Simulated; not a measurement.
# CH2FNaS: results and run times by method

CH2FNaS has 6 atoms, and is taken here as neutral and with spin multiplicity 1. A run at the r²SCAN-D4/def2-SVP level (71 basis functions) took 3.3 s, on 2 threads of an AMD EPYC (Zen 3). Every run below took under ten seconds.

Neighbour distances include: C–S 1.79 Å, Na–F 1.92 Å, Na–C 2.28 Å, C–F 1.51 Å. Single points, computed with an electronic-structure code. Hardware for each run: 2 threads of an AMD EPYC (Zen 3).

| Method | Basis | Energy (hartree) | Wall time | Notes |
| --- | --- | --- | --- | --- |
| r²SCAN-D4 | def2-SVP (71 functions) | −699.18125 | 3.3 s | no search from other starts |
| HF | STO-3G (30 functions) | −689.58579 | 0.62 s |  |

No cost ratio is given, since the runs differ in settings.

The r²SCAN-D4/def2-SVP run was launched with `dft run input.yaml --threads 2 --pin off --max-ram 4350MiB --events-out events.jsonl --progress --plain --runs-dir runs`.

Each time is the wall time of a single run on a host shared with other jobs, which makes it rough. The program was a development build of December 2026, and later builds may differ in speed. Unless noted, its times include a search for a lower state from other starts. The results hold for the settings shown, and need not be converged.
